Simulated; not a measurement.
# What HF and r²SCAN cost for C2H7BSi

C2H7BSi (SMILES BC[CH][SiH2+]) has 11 atoms, and is taken here with a charge of +1 and with spin multiplicity 2. A run at the r²SCAN-D4/def2-SVP level (95 basis functions) finished in 3.3 s, on 2 threads of an Arm Neoverse V1. Every run below took under ten seconds.

Neighbour distances include: Si–C 1.82 Å, C–C 1.46 Å, B–C 1.60 Å, Si–H 1.45 Å. Single points, run with an electronic-structure code. Settings: unrestricted. Each run used 2 threads of an Arm Neoverse V1.
- r²SCAN-D4 (def2-SVP, 95 functions; no search from other starts): 3.3 s; energy −394.11827 hartree
- HF (STO-3G, 31 functions): 0.16 s; energy −388.59346 hartree

No cost ratio is given, since the runs differ in settings.

The r²SCAN-D4/def2-SVP run was launched with `dft run input.yaml --threads 2 --pin off --max-ram 4350MiB --events-out events.jsonl --progress --plain --runs-dir runs`.

Times are wall-clock times, each measured once on a host shared with other jobs, which makes it rough. The times of the program are those of a development build of December 2026. Unless noted, its times include a search for a lower state from other starts. The results hold for the settings shown, and need not be converged.
